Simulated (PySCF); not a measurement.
# C6H11O2P: results and run times by method

C6H11O2P (SMILES O=P(O)(C1CC1)C1CC1) has 20 atoms, and is taken here as neutral and with spin multiplicity 1. An NMR calculation at the B3LYP/pcSseg-1 level (215 basis functions) needed 22 s in PySCF, on 1 thread of an AMD EPYC 9R45 (Zen 5).

Neighbour distances include: P–O 1.49 to 1.64 Å, C–P 1.79 to 1.80 Å, C–C 1.49 to 1.51 Å, O–H 0.97 Å. NMR calculations, run with PySCF 2.14.0 (with in-house routines). Settings: pcSseg-1 (215 functions); density fitting. Each one ran with 1 thread of an AMD EPYC 9R45 (Zen 5).
- B3LYP: 22 s; mean C shielding 172.0 ppm, mean H shielding 30.48 ppm, HOMO–LUMO gap 8.11 eV
- PBE0 (continuum solvent, methanol): 23 s; mean C shielding 177.7 ppm, mean H shielding 30.15 ppm, HOMO–LUMO gap 9.15 eV

No ratio is drawn from the two times, since the runs differ in settings.

Each time is the wall time of a single run on a shared host, where other jobs can slow it. Results belong to these settings; their convergence is not shown here.
